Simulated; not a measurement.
# CH2FSi: results and run times by method

CH2FSi (SMILES F[C-]=[SiH2]) has 5 atoms, and is taken here with a charge of −1 and with spin multiplicity 1. A run at the CCSD(T)/def2-TZVPPD level (159 basis functions) finished in 22 s, on 2 threads of an Arm Neoverse V1.

Neighbour distances: Si–C 1.77 Å, C–F 1.40 Å, Si–H 1.49 to 1.52 Å. Single points, computed with an electronic-structure code. Settings: def2-TZVPPD (159 functions). Hardware for each run: 2 threads of an Arm Neoverse V1.

| Method | Energy (hartree) | Correlation energy (hartree) | HOMO–LUMO gap (eV) | Wall time | Notes |
| --- | --- | --- | --- | --- | --- |
| PBE-D4 | −428.32440 | – | – | 1.2 s |  |
| r²SCAN-D4 | −428.51718 | – | – | 3.1 s |  |
| B3LYP-D4 | −428.64026 | – | – | 1.9 s |  |
| PBE0-D4 | −428.34064 | – | 4.41 | 1.8 s |  |
| ωB97M-V | −428.54092 | – | – | 5.5 s |  |
| CCSD(T) | −427.92627 | −0.60152 | – | 22 s | 7 frozen orbitals |

With matching settings and hardware, r²SCAN-D4 took about 2.5 times as long as PBE-D4, ωB97M-V about 4.4 times and CCSD(T) about 17 times.

Neighbour distances at the start: Si–C 1.74 Å, C–F 1.49 Å, Si–H 1.50 to 1.51 Å. Geometry optimisations, run with an electronic-structure code.

| Method | Basis | Energy (hartree) | Wall time | Hardware | Notes |
| --- | --- | --- | --- | --- | --- |
| PBE | def2-SVP (56 functions) | −428.03468 | 5.2 s | 1 thread, Arm Neoverse V2 | no search from other starts |
| r²SCAN-D4 | 6-31G* (53 functions) | −428.40826 | 16 s | 1 thread, Intel Xeon Platinum 8259CL (Cascade Lake) |  |
| PBE0-D4 | def2-TZVPD (138 functions) | −428.34023 | 17 s | 2 threads, Arm Neoverse V1 |  |

No ratio to PBE/def2-SVP is drawn for r²SCAN-D4/6-31G* or PBE0-D4/def2-TZVPD, since the runs differ in hardware and settings.

The CCSD(T)/def2-TZVPPD run was launched with `dft run in.yaml --threads 2 --pin off --events-out ev --progress --plain --max-ram 4352MiB`.

Each time is the wall time of a single run on a shared host, where other jobs can slow it. The times of the program are those of a development build of December 2026. Unless noted, its times include a search for a lower state from other starts. The results hold for the settings shown, and need not be converged.
